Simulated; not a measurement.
The cost of calculations on C6H18MoN4

C6H18MoN4 has 29 atoms, and is taken here as neutral and with spin multiplicity 1. A run at the CCSD(T)/def2-SVP level (261 basis functions) took 28 s, on one NVIDIA H100 GPU and 2 threads of an AMD EPYC 7R13 (Zen 3), building on an earlier run.

Neighbour distances: Mo–N 1.65 to 1.98 Å, C–N 1.45 to 1.46 Å, C–H 1.11 to 1.12 Å. Single points, computed with an electronic-structure code. Settings: no search from other starts. Hardware for each run: one NVIDIA H100 GPU and 2 threads of an AMD EPYC 7R13 (Zen 3).

Method     Basis                      Energy (hartree)  Correlation energy (hartree)  HOMO–LUMO gap (eV)  Dipole (D)  Wall time  Notes
LDA        def2-TZVP (458 functions)  −522.79371        –                             3.15                –           7.5 s      density fitting; core potential; started from an earlier run
PBE-D4     def2-TZVP (458 functions)  −526.40998        –                             3.19                –           4.9 s      density fitting; core potential; started from an earlier run
r²SCAN-D4  def2-TZVP (458 functions)  −526.71191        –                             3.47                –           4.9 s      density fitting; core potential; started from an earlier run
HF         STO-3G (95 functions)      −4385.94333       –                             12.43               –           3.4 s
HSE06-D4   def2-TZVP (458 functions)  −526.35268        –                             4.30                –           5.5 s      density fitting; core potential; started from an earlier run
PBE0-D4    def2-TZVP (458 functions)  −526.38043        –                             5.05                3.57        8.5 s      density fitting; core potential; started from an earlier run; also forces
MP2        def2-TZVP (458 functions)  −525.58177        −2.44054                      –                   –           9.0 s      10 frozen orbitals; core potential; started from an earlier run
RPA@PBE    def2-TZVP (458 functions)  −526.70986        −3.70749                      –                   –           12 s       10 frozen orbitals; core potential; started from an earlier run
CCSD(T)    def2-SVP (261 functions)   −524.77422        −2.15432                      –                   –           28 s       10 frozen orbitals; core potential; started from an earlier run

No ratio to PBE-D4/def2-TZVP is drawn for the higher levels, because of different settings or a start from an earlier run.

The CCSD(T)/def2-SVP run was launched with:
    dft run in.yaml --threads 2 --pin off --events-out ev --progress --plain --max-ram 32768MiB --backend cuda --devices 0, --max-vram 18GiB

Times are wall-clock times, each measured once on a host shared with other jobs, which makes it rough. Other jobs may have used the GPU too. The program was a development build of December 2026, and later builds may differ in speed. The results hold for the settings shown, and need not be converged.
